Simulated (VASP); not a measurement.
# What PBE and HSE06 cost for BeHg2

The system is a crystal of composition BeHg2. A run at the HSE06 level (3 atoms, 3×3×4 k mesh) took 16 min in VASP, with 1 MPI rank on an Intel Xeon Platinum 8375C (Ice Lake).

Cell: 3 atoms, space group P6/mmm, edges of 4.417, 4.417 and 3.293 Å, angles of 90°, 90° and 120°, 18.54 Å³ per atom. Single point with forces and stress, computed with VASP 6.6.1. Settings: plane waves to 520 eV with PAW (Be, Hg); a 3×3×4 k mesh; no spin polarisation. HSE06 took 16 min with 1 MPI rank on an Intel Xeon Platinum 8375C (Ice Lake). Result: no gap, pressure 9.4 GPa.

The time of HSE06 includes a first step with PBE, which took 9.8 s.

Starting cell: 3 atoms, space group P6/mmm, edges of 5.051, 5.051 and 2.830 Å, angles of 90°, 90° and 120°, 20.84 Å³ per atom. Relaxation of cell and atoms, run with VASP 6.6.1. Settings: plane waves to 600 eV with PAW (Be, Hg); a 9×9×14 k mesh; no spin polarisation. PBE took 3.9 min with 1 MPI rank on an Intel Xeon Platinum 8488C (Sapphire Rapids). Result: relaxed volume 21.16 Å³/atom, no gap.

Each step of the HSE06 run was launched with `mpirun -np 1 vasp_std > vasp.out`.

Each time is the wall time of a single run on a shared host, where other jobs can slow it. The 3×3×4 mesh is coarse, and a denser one would cost more. The results hold for the settings shown, and need not be converged.
